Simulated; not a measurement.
# What PBE and r²SCAN cost for KScTe2

The system is a crystal of composition KScTe2. A run at the r²SCAN level (8 atoms, 6×4×4 k mesh) took 40 s, on 2 threads of an Arm Neoverse V2. Every run below took under ten minutes.

Cell: 8 atoms, space group Pmmn, edges of 4.222, 6.352 and 9.778 Å, angles of 90°, 32.78 Å³ per atom. Single points with forces, stress and bands on a path, computed with an electronic-structure code. Settings: a 6×4×4 k mesh; no spin polarisation. Each one ran with 2 threads of an Arm Neoverse V2.
- PBE (plane waves to 420 eV with PAW): 20 s; gap 0.79 eV, pressure 0.4 GPa, largest force 0.022 eV/Å
- r²SCAN (plane waves to 500 eV with PAW): 40 s; gap 1.10 eV, pressure 0.0 GPa, largest force 0.004 eV/Å

No ratio is drawn from the two times, since the runs differ in settings.

Starting cell: 8 atoms, space group Pmmn, edges of 4.186, 6.217 and 9.667 Å, angles of 90°, 31.45 Å³ per atom. Relaxation of cell and atoms, computed with an electronic-structure code. Settings: plane waves to 500 eV with PAW; a 6×4×4 k mesh; no spin polarisation. r²SCAN+rVV10 took 4.8 min on 4 threads of an Intel Xeon at 2.5 GHz (Skylake/Cascade Lake). Result: relaxed volume 32.08 Å³/atom, gap 1.04 eV.

The r²SCAN run was launched with `dft run input.yaml --threads 2 --pin off --max-ram 3686MiB --backend cpu --events-out ev --progress --plain --runs-dir out`.

Each time is the wall time of a single run on a host shared with other jobs, which makes it rough. The program was a development build of December 2026, and later builds may differ in speed. Gaps are read on the k mesh, which can miss the band edges. The results hold for the settings shown, and need not be converged.
